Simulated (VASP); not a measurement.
# What PBE and r²SCAN cost for Mg6CuB

The system is a crystal of composition Mg6CuB. A run at the r²SCAN level (8 atoms, 10×6×6 k mesh) took 14 min in VASP, with 1 MPI rank on an AMD EPYC (Zen 5).

Cell: 8 atoms, space group Amm2, edges of 3.709, 6.399 and 6.399 Å, angles of 78.5°, 90° and 90°, 18.60 Å³ per atom. Single points with forces and stress, run with VASP 6.6.1. Settings: no spin polarisation.

| Method | Basis | k mesh | Gap (eV) | Pressure (GPa) | Largest force (eV/Å) | Wall time | Hardware | Notes |
| --- | --- | --- | --- | --- | --- | --- | --- | --- |
| PBE | PAW (B, Cu, Mg), 520 eV | 7×5×5 | none | 0.4 | 0.116 | 1.7 min | 1 MPI rank, Intel Xeon Platinum 8559C (Emerald Rapids) |  |
| rSCAN | PAW (B_s, Cu, Mg), 400 eV | 7×5×5 | none | −0.9 | 0.156 | 2.8 min | 1 MPI rank, Intel Xeon Platinum 8559C (Emerald Rapids) |  |
| r²SCAN | PAW (B, Cu, Mg), 660 eV | 10×6×6 | none | −0.8 | 0.123 | 14 min | 1 MPI rank, AMD EPYC (Zen 5) | also fields on a grid |

No ratio to PBE is drawn for rSCAN or r²SCAN, since the runs differ in hardware or settings. The time of r²SCAN includes a first step with PBE, which took 3.6 min.

Each step of the r²SCAN run was launched with `mpirun -np 1 vasp_std > vasp.out`.

Each time is the wall time of a single run on a shared host, where other jobs can slow it. Results belong to these settings; their convergence is not shown here.
